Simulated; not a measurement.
# How long does r²SCAN take for AlBSi2H5F?

AlBSi2H5F has 10 atoms, and is taken here as neutral and with spin multiplicity 1. A run at the r²SCAN-D4/def2-SVP level (107 basis functions) finished in 1.2 s, on 2 threads of an Intel Xeon 6975P-C (Granite Rapids). Every run below took under ten seconds.

Neighbour distances include: Si–Si 2.25 Å, Al–Si 2.47 to 2.61 Å, Al–F 1.66 Å, B–Si 2.05 Å. Single points, computed with an electronic-structure code. Hardware for each run: 2 threads of an Intel Xeon 6975P-C (Granite Rapids).
- r²SCAN-D4 (def2-SVP, 107 functions; no search from other starts): 1.2 s; energy −948.56067 hartree, HOMO–LUMO gap 1.24 eV
- HF (STO-3G, 42 functions): 0.16 s; energy −935.39839 hartree

No cost ratio is given, since the runs differ in settings.

The r²SCAN-D4/def2-SVP run was launched with `dft run input.yaml --threads 2 --pin off --max-ram 4350MiB --events-out events.jsonl --progress --plain --runs-dir runs`.

Times are wall-clock times, each measured once on a shared host, where other jobs can slow it. The program was a development build of December 2026, and later builds may differ in speed. Unless noted, its times include a search for a lower state from other starts. Results belong to these settings; their convergence is not shown here.
